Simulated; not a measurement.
MnAl47O72 at 2 levels of theory: results, times and hardware

The system is a supercell of composition MnAl47O72 with a charge of +4 per cell. A run at the HSE06 level (120 atoms, 1×1×1 shifted k mesh) finished in 2.1 min, on one NVIDIA GB300 GPU and 8 threads of an Arm Neoverse V2.

Cell: 120 atoms, edges of 9.548, 9.548 and 13.014 Å, angles of 90°, 90° and 120°, 8.56 Å³ per atom. Single point with forces, populations and analysis of states, run with an electronic-structure code. Settings: plane waves to 420 eV with PAW; a 1×1×1 shifted k mesh; spin-polarised; symmetry off. HSE06 took 2.1 min on one NVIDIA GB300 GPU and 8 threads of an Arm Neoverse V2. Result: gap 0.37 eV, largest force 1.352 eV/Å.

At one k point in this cell, the results of HSE06 may be off. The forces show that the atoms are well away from equilibrium.

Starting cell: 120 atoms, edges of 9.548, 9.548 and 13.014 Å, angles of 90°, 90° and 120°, 8.56 Å³ per atom. Its atoms' positions may differ from those above. Relaxation of the atoms, computed with an electronic-structure code. Further output: populations. Settings: plane waves to 420 eV with PAW; a 1×1×1 shifted k mesh; no spin polarisation; symmetry off. PBEsol took 18 s on one NVIDIA GB300 GPU and 8 threads of an Arm Neoverse V2. Result: gap 0.13 eV.

The HSE06 run was launched with:
    dft run in.yaml --threads 8 --pin off --max-ram 118750MiB --runs-dir r --events-out ev --progress --plain --backend cuda --devices 0,

Each time is the wall time of a single run on a shared host, where other jobs can slow it. Other jobs may have used the GPU too. The program was a development build of December 2026, and later builds may differ in speed. With spin, its times can include a search for a lower state. Gaps lie between the cell's highest filled and lowest empty level on the k mesh. The 1×1×1 mesh is coarse, and a denser one would cost more. Some runs may not have reached the lowest state. The results hold for the settings shown, and need not be converged.
